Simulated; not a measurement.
# What PBEsol and HSE06 cost for Zr32AgO64

The system is a supercell of composition Zr32AgO64 with a charge of +1 per cell. A run at the HSE06 level (97 atoms, 1×1×1 shifted k mesh) needed 36 s, on one NVIDIA GB200 GPU and 8 threads of an Arm Neoverse V2. Every run below took under a minute.

Cell: 97 atoms, edges of 10.256, 10.423 and 10.590 Å, angles of 90°, 99.6° and 90°, 11.51 Å³ per atom. Single point with forces, populations and analysis of states, computed with an electronic-structure code. Settings: plane waves to 420 eV with PAW; a 1×1×1 shifted k mesh; no spin polarisation; symmetry off. HSE06 took 36 s on one NVIDIA GB200 GPU and 8 threads of an Arm Neoverse V2. Result: gap 4.67 eV, largest force 0.293 eV/Å.

Starting cell: 97 atoms, edges of 10.256, 10.423 and 10.590 Å, angles of 90°, 99.6° and 90°, 11.51 Å³ per atom. Its atoms' positions may differ from those above. Relaxation of the atoms, computed with an electronic-structure code. Further output: populations. Settings: plane waves to 420 eV with PAW; a 1×1×1 shifted k mesh; no spin polarisation; symmetry off. PBEsol took 11 s on one NVIDIA GB200 GPU and 8 threads of an Arm Neoverse V2. Result: gap 2.86 eV.

The HSE06 run was launched with `dft run in.yaml --threads 8 --pin off --max-ram 118750MiB --runs-dir r --events-out ev --progress --plain --backend cuda --devices 0, --max-vram 170GiB`.

Times are wall-clock times, each measured once on a host shared with other jobs, which makes it rough. Other jobs may have used the GPU too. The times of the program are those of a development build of December 2026. Gaps lie between the cell's highest filled and lowest empty level on the k mesh. Results belong to these settings; their convergence is not shown here.
